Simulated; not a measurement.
# The cost of calculations on Ti8Si16O

The system is a supercell of composition Ti8Si16O. A run at the r²SCAN level (25 atoms, 5×3×3 k mesh) needed 69 s, on 4 threads of an Arm Neoverse V2.

Cell: 25 atoms, edges of 5.950, 9.814 and 9.568 Å, angles of 75.7°, 53.1° and 51.2°, 13.61 Å³ per atom. Single points with forces, computed with an electronic-structure code. Settings: no spin polarisation. Hardware for each run: 4 threads of an Arm Neoverse V2.

| Method | Basis | k mesh | Gap (eV) | Largest force (eV/Å) | Wall time |
| --- | --- | --- | --- | --- | --- |
| PBE | PAW (an earlier set), 420 eV | 9×5×5 | none | 0.070 | 2.2 min |
| PBEsol | PAW (an earlier set), 420 eV | 5×3×3 | none | 0.150 | 28 s |
| r²SCAN | PAW (an earlier set), 500 eV | 5×3×3 | none | 0.298 | 69 s |

No ratio to PBE is drawn for r²SCAN, since the runs differ in settings.

The r²SCAN run was launched with `dft run input.yaml --threads 4 --pin off --max-ram 9420MiB --backend cpu --events-out ev --progress --plain --runs-dir out`.

Each time is the wall time of a single run on a host shared with other jobs, which makes it rough. The program was a development build of December 2026, and later builds may differ in speed. The results hold for the settings shown, and need not be converged.
